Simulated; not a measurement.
# How long does CCSD(T) take for TiN2H5OF?

TiN2H5OF (SMILES [NH2][Ti]([NH2])([OH])[F]) has 10 atoms, and is taken here as neutral and with spin multiplicity 1. A run at the CCSD(T)/def2-TZVPP level (258 basis functions) finished in 6.1 min, on 4 threads of an Intel Xeon Platinum 8488C (Sapphire Rapids).

Neighbour distances include: Ti–F 1.78 Å, Ti–O 1.80 Å, Ti–N 1.87 to 1.88 Å, O–H 0.96 Å. Single points, computed with an electronic-structure code. Each run used 4 threads of an Intel Xeon Platinum 8488C (Sapphire Rapids).

| Method | Basis | Energy (hartree) | Correlation energy (hartree) | HOMO–LUMO gap (eV) | Dipole (D) | Wall time | Notes |
| --- | --- | --- | --- | --- | --- | --- | --- |
| BLYP-D4 | def2-TZVPP (258 functions) | −1137.39504 | – | 3.69 | – | 3.8 s |  |
| revPBE-D4 | def2-TZVPP (258 functions) | −1137.22598 | – | 3.74 | – | 3.0 s |  |
| B97M-V | def2-TZVPP (258 functions) | −1137.09551 | – | 4.18 | – | 10 s |  |
| r²SCAN-D4 | def2-TZVPP (258 functions) | −1137.23210 | – | 4.13 | 2.86 | 7.5 s | also forces |
| HSE06-D4 | def2-TZVPP (258 functions) | −1136.85834 | – | 5.37 | – | 6.0 s |  |
| PBE0-D4 | def2-TZVPP (258 functions) | −1136.88003 | – | 6.17 | – | 5.5 s |  |
| ωB97X-V | def2-TZVPP (258 functions) | −1137.15595 | – | 10.91 | – | 12 s |  |
| PBE-QIDH | def2-TZVPP (258 functions) | −1136.72064 | – | – | – | 11 s | 9 frozen orbitals |
| MP2 | def2-QZVPP (471 functions) | −1136.33618 | −1.47604 | – | – | 36 s | 9 frozen orbitals |
| RPA@PBE | def2-TZVPP (258 functions) | −1136.82164 | −2.10746 | – | – | 12 s | 9 frozen orbitals |
| CCSD(T) | def2-TZVPP (258 functions) | −1136.26982 | −1.43851 | – | – | 6.1 min | 9 frozen orbitals |

At the same numerical settings on the same kind of machine, PBE-QIDH/def2-TZVPP took about 2.9 times as long as BLYP-D4/def2-TZVPP, RPA@PBE/def2-TZVPP about 3.1 times and CCSD(T)/def2-TZVPP about 97 times. No ratio to BLYP-D4/def2-TZVPP is drawn for r²SCAN-D4/def2-TZVPP or MP2/def2-QZVPP, since the runs differ in settings.

The CCSD(T)/def2-TZVPP run was launched with `dft run in.yaml --threads 4 --pin off --events-out ev --progress --plain --max-ram 10444MiB`.

Each time is the wall time of a single run on a host shared with other jobs, which makes it rough. The program was a development build of December 2026, and later builds may differ in speed. Unless noted, its times include a search for a lower state from other starts. The results hold for the settings shown, and need not be converged.
